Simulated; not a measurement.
The cost of calculations on Ge3Cl

Ge3Cl has 4 atoms, and is taken here as neutral and with spin multiplicity 2. A run at the CCSD(T)/def2-SVP level (114 basis functions) took 28 s, on 4 threads of an Arm Neoverse V2, building on an earlier run. Every run below took under a minute.

Neighbour distances: Ge–Ge 2.41 to 2.68 Å, Ge–Cl 2.47 to 2.48 Å. Single points, run with an electronic-structure code. Settings: unrestricted; no search from other starts. Each run used 4 threads of an Arm Neoverse V2.

Method      Basis                      Energy (hartree)  Correlation energy (hartree)  Dipole (D)  Wall time  Notes
PBE-D4      def2-TZVP (181 functions)  −6690.15278       –                             –           2.6 s      started from an earlier run
r²SCAN-D4   def2-TZVP (181 functions)  −6691.20108       –                             0.59        8.0 s      started from an earlier run; also forces
HF          6-31G (94 functions)       −6684.52373       –                             –           2.3 s
B3LYP-D4    6-31G (94 functions)       −6690.29934       –                             –           2.1 s
PBE0-D4     def2-TZVP (181 functions)  −6690.32709       –                             –           6.0 s      started from an earlier run
r²SCANh-D4  def2-TZVP (181 functions)  −6691.17251       –                             –           10 s       started from an earlier run
PBE-QIDH    def2-TZVP (181 functions)  −6689.23252       –                             –           10 s       32 frozen orbitals; started from an earlier run
MP2         def2-TZVP (181 functions)  −6686.50007       −0.88423                      –           14 s       32 frozen orbitals; started from an earlier run
RPA@PBE     def2-TZVP (181 functions)  −6686.87527       −1.34659                      –           4.5 s      32 frozen orbitals; started from an earlier run
CCSD(T)     def2-SVP (114 functions)   −6685.46865       −0.80551                      –           28 s       32 frozen orbitals; started from an earlier run

With matching settings and hardware, B3LYP-D4/6-31G took about as long as HF/6-31G. No ratio to HF/6-31G is drawn for the other higher levels, since the runs differ in settings.

The CCSD(T)/def2-SVP run was launched with:
    dft run in.yaml --threads 4 --pin off --events-out ev --progress --plain --max-ram 4787MiB

Times are wall-clock times, each measured once on a shared host, where other jobs can slow it. The program was a development build of December 2026, and later builds may differ in speed. The results hold for the settings shown, and need not be converged.
